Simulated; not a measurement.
Timings for C2H5FSSe: LDA, CCSD(T) and more

C2H5FSSe (SMILES CSC(F)[SeH]) has 10 atoms, and is taken here as neutral and with spin multiplicity 1. A run at the CCSD(T)/def2-TZVPP level (253 basis functions) needed 61 s, on 4 threads of an Intel Xeon 6975P-C (Granite Rapids).

Neighbour distances include: C–Se 1.95 Å, C–S 1.80 Å, C–F 1.36 Å, Se–H 1.47 Å. Single points, run with an electronic-structure code. Hardware for each run: 4 threads of an Intel Xeon 6975P-C (Granite Rapids).

Method     Basis                       Energy (hartree)  Correlation energy (hartree)  HOMO–LUMO gap (eV)  Dipole (D)  Wall time  Notes
LDA        def2-TZVPP (253 functions)  −2972.71727       –                             4.34                –           0.85 s
revPBE-D4  def2-TZVPP (253 functions)  −2978.58018       –                             4.47                –           1.2 s
B97M-V     def2-TZVPP (253 functions)  −2978.30547       –                             4.99                –           4.3 s
r²SCAN-D4  def2-TZVPP (253 functions)  −2978.75526       –                             4.90                2.76        2.6 s      also forces
BHLYP-D4   def2-TZVPP (253 functions)  −2978.78367       –                             8.53                –           2.3 s
HSE06-D4   def2-TZVPP (253 functions)  −2978.26116       –                             5.75                –           2.3 s
PBE0-D4    def2-TZVPP (253 functions)  −2978.27464       –                             6.53                –           2.1 s
PBE-QIDH   def2-TZVPP (253 functions)  −2977.84011       –                             –                   –           3.8 s      17 frozen orbitals
MP2        def2-QZVPP (480 functions)  −2977.00101       −1.41351                      –                   –           16 s       17 frozen orbitals
RPA@PBE    def2-TZVPP (253 functions)  −2977.11327       −1.66174                      –                   –           3.9 s      17 frozen orbitals
CCSD(T)    def2-TZVPP (253 functions)  −2976.65013       −1.12942                      –                   –           61 s       17 frozen orbitals

At the same numerical settings on the same kind of machine, PBE-QIDH/def2-TZVPP took about 3.0 times as long as revPBE-D4/def2-TZVPP, RPA@PBE/def2-TZVPP about 3.1 times and CCSD(T)/def2-TZVPP about 48 times. No ratio to revPBE-D4/def2-TZVPP is drawn for r²SCAN-D4/def2-TZVPP or MP2/def2-QZVPP, since the runs differ in settings.

The CCSD(T)/def2-TZVPP run was launched with:
    dft run in.yaml --threads 4 --pin off --events-out ev --progress --plain --max-ram 10444MiB

Times are wall-clock times, each measured once on a shared host, where other jobs can slow it. The times of the program are those of a development build of December 2026. Unless noted, its times include a search for a lower state from other starts. The results hold for the settings shown, and need not be converged.
